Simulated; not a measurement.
# Timings for CH5GaMgSe: HF and r²SCAN

CH5GaMgSe has 9 atoms, and is taken here as neutral and with spin multiplicity 1. A run at the r²SCAN-D4/def2-SVP level (121 basis functions) needed 3.3 s, on 2 threads of an Arm Neoverse V2.

Neighbour distances include: Mg–Se 2.50 Å, Ga–C 2.21 Å, Mg–C 2.64 Å, Se–H 1.43 Å. Single points, run with an electronic-structure code. Each one ran with 2 threads of an Arm Neoverse V2.

| Method | Basis | Energy (hartree) | Wall time | Notes |
| --- | --- | --- | --- | --- |
| r²SCAN-D4 | def2-SVP (121 functions) | −4566.90130 | 3.3 s | no search from other starts |
| HF | STO-3G (55 functions) | −4511.83308 | 2.0 s |  |

No ratio is drawn from the two times, since the runs differ in settings.

The r²SCAN-D4/def2-SVP run was launched with `dft run input.yaml --threads 2 --pin off --max-ram 4350MiB --events-out events.jsonl --progress --plain --runs-dir runs`.

Times are wall-clock times, each measured once on a shared host, where other jobs can slow it. The program was a development build of December 2026, and later builds may differ in speed. Unless noted, its times include a search for a lower state from other starts. Results belong to these settings; their convergence is not shown here.
